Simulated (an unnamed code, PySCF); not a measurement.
# C2H7GeNSi at 3 levels of theory: results, times and hardware

C2H7GeNSi (SMILES C#[C][GeH2][NH][SiH3]) has 12 atoms, and is taken here as neutral and with spin multiplicity 1.

Neighbour distances include: Ge–N 1.82 Å, Ge–C 1.90 Å, Si–N 1.73 Å, C–C 1.20 Å. Single points, run with the unnamed code. Each run used 2 threads of an Intel Xeon at 2.7 GHz.
- r²SCAN-D4 (def2-SVP, 127 functions; no search from other starts): 3.6 s; energy −2501.05045 hartree
- HF (STO-3G, 49 functions): 0.57 s; energy −2469.95568 hartree

No ratio is drawn from the two times, since the runs differ in settings.

Another geometry was used too. Neighbour distances include: Ge–N 1.82 Å, Ge–C 1.91 Å, Si–N 1.73 Å, C–C 1.20 Å. TDDFT calculation with polarisability, computed with PySCF 2.14.0 (with in-house routines). Settings: def2-SVPD (178 functions); density fitting; PBE0 (6 singlets and 2 triplets). Result: lowest singlet excitation 5.79 eV, HOMO–LUMO gap 7.09 eV.

The r²SCAN-D4/def2-SVP run was launched with `dft run input.yaml --threads 2 --pin off --max-ram 4350MiB --events-out events.jsonl --progress --plain --runs-dir runs`.

Each time is the wall time of a single run on a shared host, where other jobs can slow it. The times of the unnamed code are those of a development build of December 2026. Unless noted, its times include a search for a lower state from other starts. Results belong to these settings; their convergence is not shown here.
